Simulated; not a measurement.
# SiN2H: results and run times by method

SiN2H has 4 atoms, and is taken here with a charge of +1 and with spin multiplicity 3, which need not be its ground state. A run at the CCSD(T)/cc-pVDZ level (51 basis functions) needed 40 s, on 1 thread of an AMD EPYC 7B13 (Zen 3).

Neighbour distances: Si–N 1.70 Å, Si–H 1.48 Å. Single points, computed with an electronic-structure code. Each run used 1 thread of an AMD EPYC 7B13 (Zen 3).

| Method | Basis | Energy (hartree) | Correlation energy (hartree) | Wall time | Notes |
| --- | --- | --- | --- | --- | --- |
| PBE | cc-pVDZ (51 functions) | −398.71658 | – | 18 s | unrestricted |
| revPBE | cc-pVDZ (51 functions) | −398.91056 | – | 18 s | unrestricted |
| B97M-V | cc-pVDZ (51 functions) | −398.89948 | – | 58 s | unrestricted |
| r²SCAN | cc-pVDZ (51 functions) | −398.91181 | – | 51 s | unrestricted; also forces |
| HF | cc-pVDZ (51 functions) | −397.93467 | – | 3.6 s | unrestricted |
| B3LYP | cc-pVDZ (51 functions) | −399.01033 | – | 11 s | unrestricted |
| PBE0 | cc-pVDZ (51 functions) | −398.74403 | – | 11 s | unrestricted; also forces |
| ωB97M-V | cc-pVDZ (51 functions) | −398.93697 | – | 41 s | unrestricted; also forces |
| B2PLYP | cc-pVDZ (51 functions) | −398.76513 | – | 13 s | 7 frozen orbitals; unrestricted |
| MP2 | cc-pVDZ (51 functions) | −398.19131 | −0.25663 | 6.0 s | 7 frozen orbitals; unrestricted |
| RPA@PBE | cc-pVDZ (51 functions) | −398.42062 | −0.56761 | 22 s | 7 frozen orbitals; unrestricted |
| FIC-NEVPT4(SD)(8,6) | STO-3G (20 functions) | −393.41470 | – | 1.5 s | frozen core; restricted open-shell |
| CCSD(T) | cc-pVDZ (51 functions) | −398.25939 | −0.32471 | 40 s | 7 frozen orbitals; unrestricted; also forces |

No ratio to PBE/cc-pVDZ is drawn for the higher levels, because of different settings or searches for a lower state. ⟨S²⟩ of the unrestricted determinant reaches 3.00, against 2.00 for a pure spin state. MP2/cc-pVDZ gives 79 % of the correlation energy of CCSD(T)/cc-pVDZ.

The CCSD(T)/cc-pVDZ run was launched with `dft run in.yaml --threads 1 --pin off --events-out ev --progress --plain --max-ram 2393MiB`.

Times are wall-clock times, each measured once on a shared host, where other jobs can slow it. The times of the program are those of a development build of December 2026. Unless noted, its times include a search for a lower state from other starts. The results hold for the settings shown, and need not be converged.
